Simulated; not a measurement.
The cost of calculations on Sn6Te6

The system is a slab of composition Sn6Te6. A run at the HSE06 level (12 atoms, 4×4×1 k mesh) finished in 17 s, on one NVIDIA H100 GPU and 2 threads of an AMD EPYC 7R13 (Zen 3). Every run below took under a minute.

Cell: 12 atoms, edges of 4.533, 4.533 and 30.027 Å, angles of 90°. Single points, run with an electronic-structure code. Settings: plane waves to 420 eV with PAW (an earlier set); no spin polarisation. Each run used one NVIDIA H100 GPU and 2 threads of an AMD EPYC 7R13 (Zen 3).

Method  k mesh   Gap (eV)  Largest force (eV/Å)  Wall time  Notes
PBE     10×10×1  0.67      0.013                 5.8 s      also forces
HSE06   4×4×1    1.06      –                     17 s

No cost ratio is given, since the runs differ in settings.

Another structure of this composition, at the start: 12 atoms, edges of 4.477, 4.477 and 29.829 Å, angles of 90°. Relaxation of the atoms, computed with an electronic-structure code. Settings: plane waves to 500 eV with PAW (an earlier set); an 8×8×1 k mesh; no spin polarisation. r²SCAN+rVV10 took 20 s on one NVIDIA H100 GPU and 2 threads of an AMD EPYC 7R13 (Zen 3). Result: gap 0.73 eV.

Times are wall-clock times, each measured once on a host shared with other jobs, which makes it rough. Other jobs may have used the GPU too. The program was a development build of December 2026, and later builds may differ in speed. Gaps lie between the cell's highest filled and lowest empty level on the k mesh. The results hold for the settings shown, and need not be converged.
